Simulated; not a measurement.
# How long does RPA@PBE take for Zn8Te7Cl2?

Zn8Te7Cl2 has 17 atoms, and is taken here as neutral and with spin multiplicity 1. A run at the RPA@PBE/def2-SVP level (466 basis functions) took 14 s, on one NVIDIA H100 GPU and 2 threads of an AMD EPYC 7R13 (Zen 3), building on an earlier run. Every run below took under a minute.

Neighbour distances: Zn–Te 2.49 to 2.84 Å, Zn–Zn 2.72 to 2.96 Å, Zn–Cl 2.29 to 2.43 Å. Single points, computed with an electronic-structure code. Settings: def2-SVP (466 functions); no search from other starts; core potential. Hardware for each run: one NVIDIA H100 GPU and 2 threads of an AMD EPYC 7R13 (Zen 3).

| Method | Energy (hartree) | Correlation energy (hartree) | HOMO–LUMO gap (eV) | Dipole (D) | Wall time | Notes |
| --- | --- | --- | --- | --- | --- | --- |
| PBE-D4 | −17027.63785 | – | 1.50 | 6.39 | 6.5 s | density fitting; started from an earlier run; also forces |
| r²SCAN-D4 | −17030.81165 | – | 1.82 | – | 8.0 s | density fitting; started from an earlier run |
| HF | −17008.93794 | – | – | – | 7.5 s | density fitting |
| B3LYP | −17031.12697 | – | – | – | 12 s | unrestricted; density fitting |
| BHLYP-D4 | −17029.59835 | – | 4.45 | – | 6.5 s | density fitting; started from an earlier run |
| PBE0-D4 | −17028.07424 | – | 3.01 | – | 5.5 s | density fitting; started from an earlier run |
| PBE-QIDH | −17023.32705 | – | – | – | 12 s | 110 frozen orbitals; density fitting; started from an earlier run |
| MP2 | −17012.45669 | −3.51789 | – | – | 11 s | 110 frozen orbitals; started from an earlier run |
| RPA@PBE | −17013.35810 | −4.69495 | – | – | 14 s | 110 frozen orbitals; started from an earlier run |

No ratio to PBE-D4 is drawn for the higher levels, since the runs differ in settings.

The RPA@PBE run was launched with `dft run in.yaml --threads 2 --pin off --events-out ev --progress --plain --max-ram 32768MiB --backend cuda --devices 0, --max-vram 18GiB`.

Each time is the wall time of a single run on a shared host, where other jobs can slow it. Other jobs may have used the GPU too. The program was a development build of December 2026, and later builds may differ in speed. The results hold for the settings shown, and need not be converged.
